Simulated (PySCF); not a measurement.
# How long does CCSD(T) take for SiPH4?

SiPH4 has 6 atoms, and is taken here with a charge of +1 and with spin multiplicity 3, which need not be its ground state. A run at the CCSD(T)/ma-def2-TZVP level (106 basis functions) finished in 93 s in PySCF, on 1 thread of an Arm Neoverse V1. Every run below took under five minutes.

Neighbour distances: Si–P 2.26 Å, P–H 1.43 Å, Si–H 1.50 Å. Single points, run with PySCF 2.14.0 (with in-house routines). Settings: ma-def2-TZVP (106 functions); unrestricted. Hardware for each run: 1 thread of an Arm Neoverse V1.

| Method | Energy (hartree) | Correlation energy (hartree) | Wall time | Notes |
| --- | --- | --- | --- | --- |
| HF | −631.65604 | – | 0.97 s | density fitting |
| PBE0-D3(BJ) | −632.60114 | – | 2.4 s | density fitting |
| MP2 | −631.86831 | −0.21225 | 3.6 s | 10 frozen orbitals |
| CCSD(T) | −631.92364 | −0.26758 | 93 s | 10 frozen orbitals |

On like hardware and at like settings, CCSD(T) took about 26 times as long as MP2. MP2 gives 79 % of the correlation energy of CCSD(T).

Each time is the wall time of a single run on a host shared with other jobs, which makes it rough. The results hold for the settings shown, and need not be converged.
